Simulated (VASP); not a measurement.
# What PBE and r²SCAN cost for Ce2BiO2

The system is a crystal of composition Ce2BiO2. A run at the r²SCAN level (5 atoms, 6×6×6 k mesh) finished in 35 min in VASP, with 1 MPI rank on an Intel Xeon Platinum 8375C (Ice Lake).

Cell: 5 atoms, space group I4/mmm, edges of 6.901 Å, angles of 146.7°, 146.7° and 47.9°, 19.76 Å³ per atom. Single point with forces, stress and fields on a grid, run with VASP 6.6.1. Settings: plane waves to 520 eV with PAW (Bi_d, Ce, O); a 6×6×6 k mesh; no spin polarisation. r²SCAN took 35 min with 1 MPI rank on an Intel Xeon Platinum 8375C (Ice Lake). Result: no gap, pressure 4.7 GPa.

The time of r²SCAN includes a first step with PBE, which took 4.9 min.

Another cell: 10 atoms, space group I4/mmm, edges of 4.083, 4.083 and 14.169 Å, angles of 90°, 23.62 Å³ per atom. Single point with forces, stress and populations, run with VASP 6.6.1. Settings: plane waves to 600 eV with PAW (Bi_d, Ce, O); a 4×4×1 k mesh; spin-polarised. PBE+U (U = 5 eV on Ce) took 10 min with 1 MPI rank on an AMD EPYC 7R13 (Zen 3). Result: no gap, pressure 0.3 GPa, largest force 0.207 eV/Å, net moment 4.00 μB.

A busy host probably lengthened the run of PBE+U.

Each step of the r²SCAN run was launched with `mpirun -np 1 vasp_std > vasp.out`.

Each time is the wall time of a single run on a shared host, where other jobs can slow it. Some runs may not have reached the lowest state. The results hold for the settings shown, and need not be converged.
